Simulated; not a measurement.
# What PBE and r²SCAN cost for Cd3O2

The system is a crystal of composition Cd3O2. A run at the r²SCAN level (5 atoms, 12×12×12 k mesh) finished in 73 s, on 1 thread of an Arm Neoverse V2.

Cell: 5 atoms, space group R-3m, edges of 8.148 Å, angles of 23.8°, 15.53 Å³ per atom. Single points with forces and stress, run with an electronic-structure code. Settings: a 12×12×12 k mesh; no spin polarisation. Each run used 1 thread of an Arm Neoverse V2.

| Method | Basis | Gap (eV) | Pressure (GPa) | Largest force (eV/Å) | Wall time | Notes |
| --- | --- | --- | --- | --- | --- | --- |
| PBE | PAW, 420 eV | none | 0.0 | 0.008 | 2.0 min | also bands on a path, DOS, Bader charges, populations and fields on a grid |
| r²SCAN | PAW, 500 eV | none | −4.3 | 0.103 | 73 s |  |

No cost ratio is given, since the runs differ in settings.

The r²SCAN run was launched with `dft run input.yaml --threads 1 --pin off --max-ram 2560MiB --backend cpu --events-out ev --progress --plain --runs-dir out`.

Times are wall-clock times, each measured once on a host shared with other jobs, which makes it rough. The times of the program are those of a development build of December 2026. The results hold for the settings shown, and need not be converged.
